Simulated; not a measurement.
# The cost of calculations on C2H9NSSi

C2H9NSSi (SMILES C[SiH](S)CN) has 14 atoms, and is taken here as neutral and with spin multiplicity 3, which need not be its ground state. A run at the B2GP-PLYP/aug-pcseg-2 level (445 basis functions) needed 5.6 min, on 4 threads of an Arm Neoverse V2.

Neighbour distances include: Si–S 2.15 Å, Si–C 1.87 to 1.89 Å, C–N 1.46 Å, S–H 1.34 Å. Single point with forces, run with an electronic-structure code. Settings: aug-pcseg-2 (445 functions); unrestricted. B2GP-PLYP (13 frozen orbitals) took 5.6 min on 4 threads of an Arm Neoverse V2. Result: energy −823.50107 hartree.

Another geometry was used too. Neighbour distances include: Si–S 2.10 Å, Si–C 1.94 to 2.11 Å, C–N 1.35 Å, S–H 1.16 Å. No bond of normal length joins C2H7NSSi, H and H, which come within 1.32 Å. The geometry need not be a minimum. Single point, computed with an electronic-structure code. Settings: aug-pcseg-2 (445 functions); restricted open-shell. SVWN5 took 35 s on 4 threads of an Arm Neoverse V2. Result: energy −819.73927 hartree.

The B2GP-PLYP run was launched with `dft run in.yaml --threads 4 --pin off --events-out ev --progress --plain --max-ram 10444MiB`.

Each time is the wall time of a single run on a shared host, where other jobs can slow it. The times of the program are those of a development build of December 2026. Unless noted, its times include a search for a lower state from other starts. The results hold for the settings shown, and need not be converged.
